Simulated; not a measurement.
# How long does CCSD(T) take for MoH2O2Cl4?

MoH2O2Cl4 has 9 atoms, and is taken here with a charge of +1 and with spin multiplicity 2. A run at the CCSD(T)/def2-TZVPP level (314 basis functions) took 3.5 min, on one NVIDIA H100 GPU and 2 threads of an AMD EPYC 7R13 (Zen 3). Every run below took under five minutes.

Neighbour distances: Mo–Cl 2.27 to 2.36 Å, Mo–O 1.84 Å, O–H 0.96 to 0.97 Å. Single points, run with an electronic-structure code. Settings: unrestricted; core potential. Hardware for each run: one NVIDIA H100 GPU and 2 threads of an AMD EPYC 7R13 (Zen 3).

| Method | Basis | Energy (hartree) | Correlation energy (hartree) | Wall time | Notes |
| --- | --- | --- | --- | --- | --- |
| PBE-D4 | def2-TZVPP (314 functions) | −2059.78747 | – | 19 s |  |
| r²SCAN-D4 | def2-TZVPP (314 functions) | −2060.48312 | – | 28 s |  |
| B3LYP-D4 | def2-TZVPP (314 functions) | −2060.69530 | – | 31 s |  |
| PBE0-D4 | def2-TZVPP (314 functions) | −2059.82167 | – | 18 s |  |
| ωB97M-V | def2-TZVPP (314 functions) | −2060.33430 | – | 30 s |  |
| B2PLYP | def2-TZVPP (314 functions) | −2059.90001 | – | 22 s | 22 frozen orbitals |
| MP2 | def2-QZVPP (535 functions) | −2058.25959 | −1.95644 | 99 s | 22 frozen orbitals |
| CCSD(T) | def2-TZVPP (314 functions) | −2058.19112 | −1.95403 | 3.5 min | 22 frozen orbitals |

No ratio to PBE-D4/def2-TZVPP is drawn for the higher levels, because of different settings or searches for a lower state. ⟨S²⟩ of the unrestricted determinant reaches 1.55, against 0.75 for a pure spin state. The T1 diagnostic reaches 0.071, so coupled cluster is less dependable here than usual.

The CCSD(T)/def2-TZVPP run was launched with `dft run in.yaml --threads 2 --pin off --events-out ev --progress --plain --max-ram 32768MiB --backend cuda --devices 0, --max-vram 18GiB`.

Each time is the wall time of a single run on a host shared with other jobs, which makes it rough. Other jobs may have used the GPU too. The times of the program are those of a development build of December 2026. Unless noted, its times include a search for a lower state from other starts. The results hold for the settings shown, and need not be converged.
